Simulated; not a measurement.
What PBE and CCSD(T) cost for MgAlH3Se

MgAlH3Se has 6 atoms, and is taken here as neutral and with spin multiplicity 1. A run at the CCSD(T)/def2-TZVPP level (164 basis functions) finished in 52 s, on 2 threads of an Arm Neoverse V2.

Neighbour distances include: Al–Se 2.25 Å, Mg–Se 2.49 Å, Mg–Al 2.83 Å, Al–H 1.57 to 1.65 Å. Single points, computed with an electronic-structure code. Settings: def2-TZVPP (164 functions). Hardware for each run: 2 threads of an Arm Neoverse V2.

Method     Energy (hartree)  Correlation energy (hartree)  HOMO–LUMO gap (eV)  Wall time  Notes
PBE-D4     −2845.31135       –                             –                   2.1 s
r²SCAN-D4  −2845.87504       –                             –                   5.5 s
B3LYP-D4   −2846.02954       –                             –                   2.6 s
PBE0-D4    −2845.43488       –                             5.52                2.8 s
ωB97M-V    −2845.76643       –                             –                   12 s
CCSD(T)    −2843.80492       −0.60533                      –                   52 s       15 frozen orbitals

At the same numerical settings on the same kind of machine, r²SCAN-D4 took about 2.7 times as long as PBE-D4, ωB97M-V about 5.6 times and CCSD(T) about 25 times.

The CCSD(T) run was launched with:
    dft run in.yaml --threads 2 --pin off --events-out ev --progress --plain --max-ram 4352MiB

Times are wall-clock times, each measured once on a host shared with other jobs, which makes it rough. The program was a development build of December 2026, and later builds may differ in speed. Unless noted, its times include a search for a lower state from other starts. Results belong to these settings; their convergence is not shown here.
